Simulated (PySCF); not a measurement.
# What PBE and CCSD(T) cost for WNH2F5

WNH2F5 has 9 atoms, and is taken here as neutral and with spin multiplicity 1. A run at the CCSD(T)/def2-SVP level (126 basis functions) took 8.6 min in PySCF, on 2 threads of an AMD EPYC 7R43 (Zen 3). Every run below took under ten minutes.

Neighbour distances: W–F 1.84 to 1.87 Å, W–N 1.93 Å, N–H 1.01 Å. Single points, computed with PySCF 2.14.0. Settings: density fitting; core potential. Hardware for each run: 2 threads of an AMD EPYC 7R43 (Zen 3).

| Method | Basis | Energy (hartree) | Correlation energy (hartree) | HOMO–LUMO gap (eV) | Dipole (D) | Wall time | Notes |
| --- | --- | --- | --- | --- | --- | --- | --- |
| PBE-D4 | def2-TZVPP (270 functions) | −622.34179 | – | 3.21 | 3.58 | 36 s |  |
| SVWN5 | def2-TZVPP (270 functions) | −619.14588 | – | 3.19 | 3.69 | 30 s |  |
| r²SCAN-D4 | def2-TZVPP (270 functions) | −622.63695 | – | 3.58 | 3.70 | 56 s |  |
| B3LYP-D4 | def2-TZVPP (270 functions) | −622.84079 | – | 4.94 | 3.82 | 23 s |  |
| PBE0-D4 | def2-TZVPP (270 functions) | −622.25668 | – | 5.43 | 3.84 | 22 s |  |
| ωB97M-V | def2-TZVPP (270 functions) | −622.56904 | – | 9.96 | 3.79 | 2.2 min |  |
| B2PLYP | def2-TZVPP (270 functions) | −622.38707 | – | – | – | 26 s | 6 frozen orbitals |
| MP2 | def2-TZVPP (270 functions) | −621.65239 | −1.97592 | – | – | 11 s | 6 frozen orbitals |
| CCSD(T) | def2-SVP (126 functions) | −620.43767 | −1.51176 | – | – | 8.6 min | 6 frozen orbitals |

On like hardware and at like settings, ωB97M-V/def2-TZVPP took about 3.7 times as long as PBE-D4/def2-TZVPP, B2PLYP/def2-TZVPP about 0.70 times and MP2/def2-TZVPP about 0.29 times. A ratio under one can come from fewer iterations or a quieter host. No ratio to PBE-D4/def2-TZVPP is drawn for CCSD(T)/def2-SVP, since the runs differ in settings.

The CCSD(T)/def2-SVP run was launched with `python input.py`.

Each time is the wall time of a single run on a shared host, where other jobs can slow it. Results belong to these settings; their convergence is not shown here.
